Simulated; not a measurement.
Timings for C3H2F: PBE, CCSD(T) and more

C3H2F has 6 atoms, and is taken here as neutral and with spin multiplicity 2. A run at the CCSD(T)/def2-TZVPP level (152 basis functions) needed 93 s, on 2 threads of an Arm Neoverse V1. Every run below took under five minutes.

Neighbour distances: C–F 1.30 Å, C–C 1.23 to 1.33 Å, C–H 1.06 Å. No bond of normal length joins C3HF and H, which come within 3.37 Å. Single points, run with an electronic-structure code. Settings: def2-TZVPP (152 functions); unrestricted. Each run used 2 threads of an Arm Neoverse V1.

Method     Energy (hartree)  Correlation energy (hartree)  Wall time  Notes
PBE-D4     −214.91086        –                             10 s
r²SCAN-D4  −215.04430        –                             16 s
B3LYP-D4   −215.15536        –                             14 s
PBE0-D4    −214.91224        –                             15 s
ωB97M-V    −215.06770        –                             64 s
CCSD(T)    −214.73108        −0.68129                      93 s       4 frozen orbitals

No ratio to PBE-D4 is drawn for the higher levels, because of different settings or searches for a lower state. ⟨S²⟩ of the unrestricted determinant reaches 2.10, against 0.75 for a pure spin state.

The CCSD(T) run was launched with:
    dft run in.yaml --threads 2 --pin off --events-out ev --progress --plain --max-ram 4352MiB

Each time is the wall time of a single run on a host shared with other jobs, which makes it rough. The program was a development build of December 2026, and later builds may differ in speed. Unless noted, its times include a search for a lower state from other starts. The results hold for the settings shown, and need not be converged.
